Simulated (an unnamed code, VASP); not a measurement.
# The cost of calculations on ZrTeSe

The system is a slab of composition ZrTeSe. A run at the HSE06 level (3 atoms, 6×6×1 k mesh) needed 2.4 min in the unnamed code, on 4 threads of an Arm Neoverse V1.

Cell: 3 atoms, edges of 3.827, 3.827 and 31.629 Å, angles of 90°, 90° and 120°. Single points with forces and stress, run with the unnamed code. Settings: no spin polarisation.

| Method | Basis | k mesh | Gap (eV) | Largest force (eV/Å) | Wall time | Hardware | Notes |
| --- | --- | --- | --- | --- | --- | --- | --- |
| PBE | PAW, 420 eV | 12×12×1 | 0.49 | 0.199 | 15 s | 2 threads, AMD EPYC 7R13 (Zen 3) | also bands on a path |
| PBEsol | PAW, 420 eV | 6×6×1 | 0.46 | 0.234 | 2.8 s | 4 threads, Arm Neoverse V1 |  |
| r²SCAN | PAW, 500 eV | 12×12×1 | 0.76 | 0.003 | 28 s | 2 threads, AMD EPYC 7R13 (Zen 3) | also bands on a path and fields on a grid |
| HF | PAW, 420 eV | 6×6×1 | 5.97 | 0.707 | 82 s | 1 × NVIDIA H100 + 2 threads, AMD EPYC 7R13 (Zen 3) | also bands on a path and fields on a grid |
| HSE06 | PAW, 420 eV | 6×6×1 | 1.05 | 0.200 | 2.4 min | 4 threads, Arm Neoverse V1 |  |
| PBE0 | PAW, 420 eV | 6×6×1 | 1.72 | 0.214 | 83 s | 1 × NVIDIA H100 + 2 threads, AMD EPYC 7R13 (Zen 3) | also bands on a path |

With matching settings and hardware, HSE06 took about 52 times as long as PBEsol. No ratio to PBEsol is drawn for r²SCAN or PBE0, since the runs differ in hardware and settings. From PBEsol to HSE06 the gap goes from 0.46 to 1.05 eV.

The cell is the same as above. Single points with forces and stress, computed with VASP 6.6.1. Settings: plane waves to 520 eV with PAW (Se, Te, Zr_sv); a 6×6×1 k mesh; no spin polarisation. Each one ran with 1 MPI rank on an Intel Xeon 6975P-C (Granite Rapids).

| Method | Gap (eV) | Largest force (eV/Å) | Notes |
| --- | --- | --- | --- |
| PBE | 0.52 | 0.188 |  |
| r²SCAN | 0.79 | 0.006 | also fields on a grid |
| r²SCANh | 1.24 | 0.139 |  |

From PBE to r²SCANh the gap goes from 0.52 to 1.24 eV.

The starting cell is the same as above. Relaxation of the atoms and part of the cell, computed with the unnamed code. Settings: plane waves to 420 eV with PAW; a 6×6×1 k mesh; no spin polarisation. HSE06 took 4.0 min on one NVIDIA H100 GPU and 2 threads of an AMD EPYC 7R13 (Zen 3). Result: gap 1.06 eV.

Another structure of this composition, at the start: 3 atoms, edges of 3.823, 3.823 and 31.629 Å, angles of 90°, 90° and 120°. Relaxations of the atoms and part of the cell, run with the unnamed code. Further output: fields on a grid. Settings: a 12×12×1 k mesh; no spin polarisation. Each run used one NVIDIA H100 GPU and 2 threads of an AMD EPYC 7R13 (Zen 3).

| Method | Basis | Gap (eV) | Wall time |
| --- | --- | --- | --- |
| PBEsol | PAW, 420 eV | 0.25 | 38 s |
| r²SCAN | PAW, 500 eV | 0.76 | 23 s |

No cost ratio is given, since the runs differ in settings.

The HSE06 (single point) run was launched with `dft run input.yaml --threads 4 --pin off --max-ram 4608MiB --backend cpu --events-out ev --progress --plain --runs-dir out`.

Each time is the wall time of a single run on a shared host, where other jobs can slow it. Other jobs may have used the GPU too. The times of the unnamed code are those of a development build of December 2026. Gaps lie between the cell's highest filled and lowest empty level on the k mesh. Results belong to these settings; their convergence is not shown here.
